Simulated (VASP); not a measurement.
# Timings for PtCuSO: PBE and r²SCAN

The system is a crystal of composition PtCuSO. A run at the r²SCAN level (8 atoms, 5×5×3 k mesh) took 6.2 min in VASP, with 1 MPI rank on an Intel Xeon Platinum 8375C (Ice Lake).

Cell: 8 atoms, space group P4/nmm, edges of 3.584, 3.584 and 7.706 Å, angles of 90°, 12.37 Å³ per atom. Single point with forces, stress and populations, computed with VASP 6.6.1. Settings: plane waves to 520 eV with PAW (Cu, O, Pt, S); a 5×5×3 k mesh; spin-polarised. r²SCAN took 6.2 min with 1 MPI rank on an Intel Xeon Platinum 8375C (Ice Lake). Result: no gap, pressure 21.2 GPa, largest force 2.745 eV/Å.

The forces show that the atoms are well away from equilibrium. The time of r²SCAN includes a first step with PBE, which took 1.9 min.

Another cell: 8 atoms, space group P4/nmm, edges of 3.625, 3.625 and 7.794 Å, angles of 90°, 12.80 Å³ per atom. Single point with forces, stress and populations, run with VASP 6.6.1. Settings: plane waves to 600 eV with PAW (Cu, O, Pt, S); a 7×7×4 k mesh; noncollinear spin. PBE+SOC took 17 min with 1 MPI rank on an Intel Xeon (Emerald Rapids). Result: pressure 17.3 GPa, largest force 2.498 eV/Å.

The forces show that the atoms are well away from equilibrium.

Each step of the r²SCAN run was launched with `mpirun -np 1 vasp_std > vasp.out`.

Times are wall-clock times, each measured once on a host shared with other jobs, which makes it rough. Results belong to these settings; their convergence is not shown here.
